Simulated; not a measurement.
# Timings for C4HCoO4S: PBE, PBE0 and more

C4HCoO4S has 11 atoms, and is taken here with a charge of +1 and with spin multiplicity 2. A run at the PBE0-D4/def2-TZVP level (336 basis functions) took 52 s, on 4 threads of an Arm Neoverse V1. Every run below took under a minute.

Neighbour distances: Co–S 2.33 Å, Co–C 1.76 to 1.81 Å, C–O 1.14 to 1.15 Å, S–H 1.35 Å. Single points, run with an electronic-structure code. Settings: def2-TZVP (336 functions); unrestricted; no search from other starts. Each run used 4 threads of an Arm Neoverse V1.
- PBE-D4 (started from an earlier run): 15 s; energy −2234.05375 hartree
- r²SCAN-D4 (started from an earlier run): 33 s; energy −2234.64033 hartree
- PBE0-D4: 52 s; energy −2233.98443 hartree

No ratio to PBE-D4 is drawn for r²SCAN-D4 or PBE0-D4, because of different settings or a start from an earlier run.

The PBE0-D4 run was launched with `dft run in.yaml --threads 4 --pin off --events-out ev --progress --plain --max-ram 4787MiB`.

Times are wall-clock times, each measured once on a shared host, where other jobs can slow it. The program was a development build of December 2026, and later builds may differ in speed. The results hold for the settings shown, and need not be converged.
